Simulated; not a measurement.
# C7H4OS at 2 levels of theory: results, times and hardware

C7H4OS (SMILES C#Cc1csc(C=O)c1) has 13 atoms, and is taken here as neutral and with spin multiplicity 3, which need not be its ground state. A run at the PBE0/def2-SVPD level (222 basis functions) took 1.8 min, on 2 threads of an Arm Neoverse V1.

Neighbour distances: C–S 1.72 to 1.74 Å, C–O 1.21 Å, C–C 1.21 to 1.46 Å, C–H 1.07 to 1.12 Å. Single point, computed with an electronic-structure code. Settings: def2-SVPD (222 functions); unrestricted. PBE0 took 1.8 min on 2 threads of an Arm Neoverse V1. Result: energy −741.47799 hartree.

Another geometry was used too. Neighbour distances: C–S 1.70 to 1.74 Å, C–O 1.21 Å, C–C 1.20 to 1.44 Å, C–H 1.05 to 1.11 Å. Single point, computed with an electronic-structure code. Settings: def2-SVP (150 functions); unrestricted; no search from other starts. r²SCAN-D4 took 19 s on 2 threads of an Arm Neoverse V1. Result: energy −741.77620 hartree.

The PBE0/def2-SVPD run was launched with `dft run input.yaml --threads 2 --pin off --max-ram 5220MiB --events-out events.jsonl --progress --plain --runs-dir runs`.

Each time is the wall time of a single run on a host shared with other jobs, which makes it rough. The program was a development build of December 2026, and later builds may differ in speed. Unless noted, its times include a search for a lower state from other starts. Results belong to these settings; their convergence is not shown here.
